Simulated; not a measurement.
# What PBE and CCSD(T) cost for BSiH4SeCl

BSiH4SeCl (SMILES [SiH3]B(Cl)[SeH]) has 8 atoms, and is taken here as neutral and with spin multiplicity 1. A run at the CCSD(T)/def2-TZVPP level (219 basis functions) finished in 1.7 min, on 4 threads of an Arm Neoverse V1. Every run below took under five minutes.

Neighbour distances include: B–Se 1.92 Å, B–Cl 1.75 Å, B–Si 2.01 Å, Se–H 1.47 Å. Single points, run with an electronic-structure code. Each run used 4 threads of an Arm Neoverse V1.

| Method | Basis | Energy (hartree) | Correlation energy (hartree) | HOMO–LUMO gap (eV) | Dipole (D) | Wall time | Notes |
| --- | --- | --- | --- | --- | --- | --- | --- |
| PBE-D4 | def2-TZVPP (219 functions) | −3177.84437 | – | 3.96 | 1.06 | 2.1 s | also forces |
| r²SCAN-D4 | def2-TZVPP (219 functions) | −3178.49890 | – | 4.41 | 1.11 | 4.5 s | also forces |
| B3LYP-D4 | def2-TZVPP (219 functions) | −3178.67378 | – | 5.56 | 1.08 | 4.4 s | also forces |
| PBE0-D4 | def2-TZVPP (219 functions) | −3177.99445 | – | 5.94 | – | 3.0 s |  |
| ωB97X-V | def2-TZVPP (219 functions) | −3178.24205 | – | 10.28 | – | 8.0 s |  |
| B2PLYP | def2-TZVPP (219 functions) | −3177.92288 | – | – | – | 4.9 s | 20 frozen orbitals |
| MP2 | def2-QZVPP (406 functions) | −3176.47064 | −1.02936 | – | – | 18 s | 20 frozen orbitals |
| CCSD(T) | def2-TZVPP (219 functions) | −3176.14234 | −0.77076 | – | – | 1.7 min | 20 frozen orbitals |

On like hardware and at like settings, r²SCAN-D4/def2-TZVPP took about 2.1 times as long as PBE-D4/def2-TZVPP, and B3LYP-D4/def2-TZVPP about 2.1 times. No ratio to PBE-D4/def2-TZVPP is drawn for the other higher levels, since the runs differ in settings.

The CCSD(T)/def2-TZVPP run was launched with `dft run in.yaml --threads 4 --pin off --events-out ev --progress --plain --max-ram 10444MiB`.

Each time is the wall time of a single run on a shared host, where other jobs can slow it. The times of the program are those of a development build of December 2026. Unless noted, its times include a search for a lower state from other starts. Results belong to these settings; their convergence is not shown here.
